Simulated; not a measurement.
# In2H6O2: results and run times by method

In2H6O2 has 10 atoms, and is taken here as neutral and with spin multiplicity 1. A run at the CCSD(T)/def2-SVP level (110 basis functions) finished in 18 s, on 2 threads of an Arm Neoverse V2. Every run below took under a minute.

Neighbour distances: In–O 2.18 to 2.41 Å, In–H 1.74 to 1.79 Å, O–H 0.96 to 1.00 Å. Single points, run with an electronic-structure code. Settings: core potential. Each run used 2 threads of an Arm Neoverse V2.

| Method | Basis | Energy (hartree) | Correlation energy (hartree) | Wall time | Notes |
| --- | --- | --- | --- | --- | --- |
| MP2 | def2-TZVPP (246 functions) | −532.85182 | −1.10215 | 6.6 s | 10 frozen orbitals |
| CCSD(T) | def2-SVP (110 functions) | −532.18592 | −0.63900 | 18 s | 10 frozen orbitals |

No cost ratio is given, since the runs differ in settings.

Another geometry was used too. Neighbour distances: In–O 2.24 to 2.49 Å, In–H 1.70 to 1.71 Å, O–H 0.96 to 0.97 Å. Single point, run with an electronic-structure code. Settings: def2-SVP (110 functions); no search from other starts; core potential. r²SCAN-D4 took 1.9 s on 2 threads of an Arm Neoverse V2. Result: energy −534.28742 hartree, HOMO–LUMO gap 3.85 eV.

The CCSD(T)/def2-SVP run was launched with `dft run input.yaml --threads 2 --pin off --max-ram 5220MiB --events-out events.jsonl --progress --plain --runs-dir runs`.

Each time is the wall time of a single run on a host shared with other jobs, which makes it rough. The program was a development build of December 2026, and later builds may differ in speed. Unless noted, its times include a search for a lower state from other starts. Results belong to these settings; their convergence is not shown here.
